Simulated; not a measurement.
# What LDA and CCSD(T) cost for C2H4AlNO

C2H4AlNO has 9 atoms, and is taken here as neutral and with spin multiplicity 1. A run at the CCSD(T)/def2-TZVPP level (222 basis functions) took 2.0 min, on 2 threads of an Arm Neoverse V1. Every run below took under five minutes.

Neighbour distances include: Al–O 1.96 Å, Al–C 1.98 Å, C–O 1.40 to 1.67 Å, C–N 1.24 Å. Single points, computed with an electronic-structure code. Hardware for each run: 2 threads of an Arm Neoverse V1.

| Method | Basis | Energy (hartree) | Correlation energy (hartree) | HOMO–LUMO gap (eV) | Dipole (D) | Wall time | Notes |
| --- | --- | --- | --- | --- | --- | --- | --- |
| LDA | def2-TZVPP (222 functions) | −448.28646 | – | 4.57 | – | 2.2 s |  |
| BLYP-D4 | def2-TZVPP (222 functions) | −451.00391 | – | 4.73 | – | 2.7 s |  |
| B97M-V | def2-TZVPP (222 functions) | −450.96033 | – | 5.55 | – | 14 s |  |
| r²SCAN-D4 | def2-TZVPP (222 functions) | −450.90205 | – | 5.35 | 1.09 | 7.0 s | also forces |
| HSE06-D4 | def2-TZVPP (222 functions) | −450.67175 | – | 6.49 | – | 4.1 s |  |
| PBE0-D4 | def2-TZVPP (222 functions) | −450.68851 | – | 7.28 | – | 3.8 s |  |
| r²SCAN0-D4 | def2-TZVPP (222 functions) | −450.86179 | – | 7.67 | – | 7.0 s |  |
| B2PLYP | def2-TZVPP (222 functions) | −450.76259 | – | – | – | 8.0 s | 9 frozen orbitals |
| MP2 | def2-QZVPP (418 functions) | −450.20751 | −0.88916 | – | – | 28 s | 9 frozen orbitals |
| RPA@PBE | def2-TZVPP (222 functions) | −450.57460 | −1.33748 | – | – | 7.0 s | 9 frozen orbitals |
| CCSD(T) | def2-TZVPP (222 functions) | −450.19583 | −0.89391 | – | – | 2.0 min | 9 frozen orbitals |

On like hardware and at like settings, B2PLYP/def2-TZVPP took about 3.7 times as long as LDA/def2-TZVPP, RPA@PBE/def2-TZVPP about 3.2 times and CCSD(T)/def2-TZVPP about 55 times. No ratio to LDA/def2-TZVPP is drawn for r²SCAN-D4/def2-TZVPP or MP2/def2-QZVPP, since the runs differ in settings.

The CCSD(T)/def2-TZVPP run was launched with `dft run in.yaml --threads 2 --pin off --events-out ev --progress --plain --max-ram 4352MiB`.

Each time is the wall time of a single run on a host shared with other jobs, which makes it rough. The program was a development build of December 2026, and later builds may differ in speed. Unless noted, its times include a search for a lower state from other starts. The results hold for the settings shown, and need not be converged.
